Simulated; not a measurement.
# Cs2TiW3O12: results and run times by method

The system is a crystal of composition Cs2TiW3O12. A run at the HSE06 level (18 atoms, 4×4×4 k mesh) needed 2.2 min, on one NVIDIA H100 GPU and 4 threads of an AMD EPYC 7R13 (Zen 3).

Cell: 18 atoms, space group R-3m, edges of 7.245 Å, angles of 60.4°, 15.06 Å³ per atom. Single points with forces, stress and bands on a path, run with an electronic-structure code. Settings: a 4×4×4 k mesh; no spin polarisation. Each run used one NVIDIA H100 GPU and 4 threads of an AMD EPYC 7R13 (Zen 3).

| Method | Basis | Gap (eV) | Pressure (GPa) | Largest force (eV/Å) | Wall time | Notes |
| --- | --- | --- | --- | --- | --- | --- |
| PBE | PAW, 420 eV | 2.64 | 4.6 | 0.319 | 4.3 s |  |
| r²SCAN | PAW, 500 eV | 2.93 | 0.0 | 0.003 | 5.1 s |  |
| HSE06 | PAW, 420 eV | 3.85 | −1.8 | 0.281 | 2.2 min | also fields on a grid |
| PBE0 | PAW, 420 eV | 4.59 | −1.8 | 0.277 | 2.0 min |  |

No ratio to PBE is drawn for r²SCAN, HSE06 or PBE0, since the runs differ in settings. The gap is 1.21 eV wider with HSE06 than with PBE.

Starting cell: 18 atoms, space group R-3m, edges of 7.314 Å, angles of 60.3°, 15.48 Å³ per atom. Relaxation of cell and atoms, run with an electronic-structure code. Settings: plane waves to 500 eV with PAW; a 4×4×4 k mesh; no spin polarisation. r²SCAN took 10 s on one NVIDIA H100 GPU and 4 threads of an AMD EPYC 7R13 (Zen 3). Result: relaxed volume 15.06 Å³/atom, gap 2.93 eV.

Each time is the wall time of a single run on a shared host, where other jobs can slow it. Other jobs may have used the GPU too. The program was a development build of December 2026, and later builds may differ in speed. Gaps are read on the k mesh, which can miss the band edges. The results hold for the settings shown, and need not be converged.
